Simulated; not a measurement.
C6H7BS: results and run times by method

C6H7BS (SMILES Bc1cscc1C=C) has 15 atoms, and is taken here as neutral and with spin multiplicity 1. A run at the CCSD(T)/def2-SVP level (151 basis functions) finished in 1.8 min, on 2 threads of an Intel Xeon at 2.5 GHz (Skylake/Cascade Lake). Every run below took under five minutes.

Neighbour distances include: C–S 1.71 to 1.73 Å, C–C 1.34 to 1.47 Å, B–C 1.53 Å, C–H 1.09 Å. Single points, computed with an electronic-structure code. Each one ran with 2 threads of an Intel Xeon at 2.5 GHz (Skylake/Cascade Lake).

Method   Basis                       Energy (hartree)  Correlation energy (hartree)  Wall time  Notes
MP2      def2-TZVPP (357 functions)  −654.77895        −1.22625                      70 s       12 frozen orbitals
CCSD(T)  def2-SVP (151 functions)    −654.23940        −1.10734                      1.8 min    12 frozen orbitals

No ratio is drawn from the two times, since the runs differ in settings.

Another geometry was used too. Neighbour distances include: C–S 1.71 to 1.72 Å, C–C 1.33 to 1.45 Å, B–C 1.53 Å, C–H 1.07 to 1.08 Å. Single point, run with an electronic-structure code. Settings: def2-SVP (151 functions); no search from other starts. r²SCAN-D4 took 7.2 s on 2 threads of an Intel Xeon at 2.5 GHz (Skylake/Cascade Lake). Result: energy −655.34516 hartree, HOMO–LUMO gap 3.48 eV.

The CCSD(T)/def2-SVP run was launched with:
    dft run input.yaml --threads 2 --pin off --max-ram 5220MiB --events-out events.jsonl --progress --plain --runs-dir runs

Each time is the wall time of a single run on a host shared with other jobs, which makes it rough. The times of the program are those of a development build of December 2026. Unless noted, its times include a search for a lower state from other starts. The results hold for the settings shown, and need not be converged.
